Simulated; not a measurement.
# How long does r²SCAN take for Si2NHO?

Si2NHO (SMILES O=[Si]=N[SiH]) has 5 atoms, and is taken here as neutral and with spin multiplicity 1. A run at the r²SCAN-D4/def2-SVP level (69 basis functions) finished in 1.9 s, on 1 thread of an Arm Neoverse V1. Every run below took under ten seconds.

Neighbour distances: Si–O 1.50 Å, Si–N 1.59 to 1.75 Å, Si–H 1.49 Å. Single points, run with an electronic-structure code. Each run used 1 thread of an Arm Neoverse V1.

| Method | Basis | Energy (hartree) | Wall time | Notes |
| --- | --- | --- | --- | --- |
| r²SCAN-D4 | def2-SVP (69 functions) | −709.09930 | 1.9 s | no search from other starts |
| HF | STO-3G (29 functions) | −699.18148 | 0.16 s |  |

No cost ratio is given, since the runs differ in settings.

The r²SCAN-D4/def2-SVP run was launched with `dft run input.yaml --threads 1 --pin off --max-ram 2610MiB --events-out events.jsonl --progress --plain --runs-dir runs`.

Times are wall-clock times, each measured once on a shared host, where other jobs can slow it. The program was a development build of December 2026, and later builds may differ in speed. Unless noted, its times include a search for a lower state from other starts. The results hold for the settings shown, and need not be converged.
